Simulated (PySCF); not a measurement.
# The cost of calculations on N2H8S

N2H8S (SMILES N.N.S) has 11 atoms, and is taken here as neutral and with spin multiplicity 1. An NMR calculation at the PBE0/pcSseg-2 level (227 basis functions) took 21 s in PySCF, on 1 thread of an AMD EPYC 7R43 (Zen 3). Every run below took under a minute.

Neighbour distances: S–H 1.35 to 1.39 Å, N–H 1.02 to 1.03 Å. No bond of normal length joins NH3, NH3 and H2S, which come within 1.93 Å. TDDFT calculation with polarisability, computed with PySCF 2.14.0 (with in-house routines). Settings: def2-SVPD (131 functions); density fitting. CAM-B3LYP (6 singlets and 2 triplets) took 8.5 s on 1 thread of an AMD EPYC 7R43 (Zen 3). Result: lowest singlet excitation 5.93 eV, HOMO–LUMO gap 9.26 eV.

The geometry is the same as above. NMR calculation with field gradients, computed with PySCF 2.14.0 (with in-house routines). Settings: pcSseg-2 (227 functions); density fitting. PBE0 took 21 s on 1 thread of an AMD EPYC 7R43 (Zen 3). Result: mean H shielding 29.29 ppm, HOMO–LUMO gap 7.16 eV.

Times are wall-clock times, each measured once on a shared host, where other jobs can slow it. The results hold for the settings shown, and need not be converged.
